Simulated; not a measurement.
# C2H6LiN at 6 levels of theory: results, times and hardware

C2H6LiN has 10 atoms, and is taken here with a charge of −1 and with spin multiplicity 2. A run at the MP2/def2-SVPD level (120 basis functions) finished in 14 s, on 1 thread of an Arm Neoverse V1.

Neighbour distances: C–N 1.43 Å, Li–N 1.74 Å, C–H 1.10 to 1.11 Å. Single points, run with an electronic-structure code. Settings: unrestricted. Hardware for each run: 1 thread of an Arm Neoverse V1.

| Method | Basis | Energy (hartree) | Correlation energy (hartree) | Wall time | Notes |
| --- | --- | --- | --- | --- | --- |
| PBE | def2-SVPD (120 functions) | −141.79101 | – | 22 s |  |
| revPBE | def2-SVPD (120 functions) | −141.95280 | – | 35 s |  |
| r²SCAN | def2-SVPD (120 functions) | −141.89980 | – | 38 s |  |
| HF | def2-SVPD (120 functions) | −141.00775 | – | 14 s |  |
| B3LYP | 6-31G* (72 functions) | −142.08580 | – | 15 s |  |
| MP2 | def2-SVPD (120 functions) | −141.51628 | −0.50852 | 14 s | 3 frozen orbitals |

No ratio to PBE/def2-SVPD is drawn for r²SCAN/def2-SVPD, B3LYP/6-31G* or MP2/def2-SVPD, because of different settings or searches for a lower state. The highest filled level lies above zero in at least one run, where the extra charge is then held only by the finite basis.

The MP2/def2-SVPD run was launched with `dft run input.yaml --threads 1 --pin off --max-ram 2610MiB --events-out events.jsonl --progress --plain --runs-dir runs`.

Times are wall-clock times, each measured once on a shared host, where other jobs can slow it. The program was a development build of December 2026, and later builds may differ in speed. Unless noted, its times include a search for a lower state from other starts. Results belong to these settings; their convergence is not shown here.
